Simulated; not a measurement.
# The cost of calculations on MgGa63O95

The system is a supercell of composition MgGa63O95 with a charge of −1 per cell. A run at the HSE06 level (159 atoms, 1×1×1 k mesh) finished in 52 s, on one NVIDIA H100 GPU and 4 threads of an AMD EPYC 7R13 (Zen 3), building on an earlier run.

Cell: 159 atoms, edges of 12.456, 12.333 and 11.754 Å, angles of 90°, 103.7° and 90°, 11.03 Å³ per atom. Single points with forces, run with an electronic-structure code. Settings: a 1×1×1 k mesh; no spin polarisation. Hardware for each run: one NVIDIA H100 GPU and 4 threads of an AMD EPYC 7R13 (Zen 3).

| Method | Basis | Gap (eV) | Largest force (eV/Å) | Wall time | Notes |
| --- | --- | --- | --- | --- | --- |
| PBE | PAW (an earlier set), 420 eV | 1.72 | 0.031 | 3.8 s | started from an earlier run |
| r²SCAN | PAW (an earlier set), 500 eV | 2.13 | 0.281 | 8.2 s |  |
| HSE06 | PAW (an earlier set), 420 eV | 2.79 | 0.322 | 52 s | started from an earlier run; also populations and analysis of states |

No ratio to PBE is drawn for r²SCAN or HSE06, since the runs differ in settings. From PBE to HSE06 the gap goes from 1.72 to 2.79 eV.

Each time is the wall time of a single run on a host shared with other jobs, which makes it rough. Other jobs may have used the GPU too. The times of the program are those of a development build of December 2026. Gaps lie between the cell's highest filled and lowest empty level on the k mesh. The results hold for the settings shown, and need not be converged.
